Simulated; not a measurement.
# How long does r²SCAN take for Cs4NF?

The system is a crystal of composition Cs4NF. A run at the r²SCAN level (6 atoms, 4×4×8 k mesh) needed 64 s, on 1 thread of an AMD EPYC 9R45 (Zen 5). Every run below took under five minutes.

Cell: 6 atoms, space group Cmmm, edges of 8.468, 8.468 and 4.393 Å, angles of 90°, 90° and 104.1°, 50.91 Å³ per atom. Single points with forces, stress and populations, run with an electronic-structure code. Settings: a 4×4×8 k mesh; spin-polarised. Each run used 1 thread of an AMD EPYC 9R45 (Zen 5).
- PBE (plane waves to 420 eV with PAW; also bands on a path, DOS, Bader charges and fields on a grid): 97 s; no gap, pressure 0.0 GPa, largest force 0.003 eV/Å, net moment 0.51 μB
- r²SCAN (plane waves to 500 eV with PAW): 64 s; no gap, pressure −0.1 GPa, largest force 0.100 eV/Å, net moment 0.36 μB

No cost ratio is given, since the runs differ in settings.

The r²SCAN run was launched with `dft run input.yaml --threads 1 --pin off --max-ram 2560MiB --backend cpu --events-out ev --progress --plain --runs-dir out`.

Each time is the wall time of a single run on a shared host, where other jobs can slow it. The times of the program are those of a development build of December 2026. With spin, its times can include a search for a lower state. Some runs may not have reached the lowest state. Results belong to these settings; their convergence is not shown here.
